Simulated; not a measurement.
# Timings for CH7GaN2: BLYP, CCSD(T) and more

CH7GaN2 has 11 atoms, and is taken here as neutral and with spin multiplicity 1. A run at the CCSD(T)/def2-TZVPP level (239 basis functions) took 2.5 min, on 4 threads of an Arm Neoverse V1. Every run below took under five minutes.

Neighbour distances include: Ga–N 2.12 Å, Ga–C 1.98 Å, C–N 1.43 to 1.52 Å, Ga–H 1.56 to 1.57 Å. Single points, run with an electronic-structure code. Each run used 4 threads of an Arm Neoverse V1.

| Method | Basis | Energy (hartree) | Correlation energy (hartree) | HOMO–LUMO gap (eV) | Dipole (D) | Wall time | Notes |
| --- | --- | --- | --- | --- | --- | --- | --- |
| BLYP-D4 | def2-TZVPP (239 functions) | −2076.72857 | – | 4.59 | – | 2.0 s |  |
| revPBE-D4 | def2-TZVPP (239 functions) | −2076.54507 | – | 4.69 | – | 1.9 s |  |
| B97M-V | def2-TZVPP (239 functions) | −2076.32244 | – | 5.01 | – | 8.5 s |  |
| r²SCAN-D4 | def2-TZVPP (239 functions) | −2076.61263 | – | 5.21 | 3.05 | 4.5 s | also forces |
| HSE06-D4 | def2-TZVPP (239 functions) | −2076.27473 | – | 5.82 | – | 3.2 s |  |
| PBE0-D4 | def2-TZVPP (239 functions) | −2076.28431 | – | 6.58 | – | 2.9 s |  |
| r²SCANh-D4 | def2-TZVPP (239 functions) | −2076.59404 | – | 5.91 | – | 4.8 s |  |
| PBE-QIDH | def2-TZVPP (239 functions) | −2075.92067 | – | – | – | 5.5 s | 12 frozen orbitals |
| MP2 | def2-QZVPP (470 functions) | −2075.29737 | −1.13667 | – | – | 24 s | 12 frozen orbitals |
| RPA@PBE | def2-TZVPP (239 functions) | −2075.41019 | −1.35938 | – | – | 4.7 s | 12 frozen orbitals |
| CCSD(T) | def2-TZVPP (239 functions) | −2075.02119 | −0.90814 | – | – | 2.5 min | 12 frozen orbitals |

With matching settings and hardware, PBE-QIDH/def2-TZVPP took about 2.8 times as long as BLYP-D4/def2-TZVPP, RPA@PBE/def2-TZVPP about 2.4 times and CCSD(T)/def2-TZVPP about 76 times. No ratio to BLYP-D4/def2-TZVPP is drawn for r²SCAN-D4/def2-TZVPP or MP2/def2-QZVPP, since the runs differ in settings.

The CCSD(T)/def2-TZVPP run was launched with `dft run in.yaml --threads 4 --pin off --events-out ev --progress --plain --max-ram 10444MiB`.

Times are wall-clock times, each measured once on a host shared with other jobs, which makes it rough. The times of the program are those of a development build of December 2026. Unless noted, its times include a search for a lower state from other starts. Results belong to these settings; their convergence is not shown here.
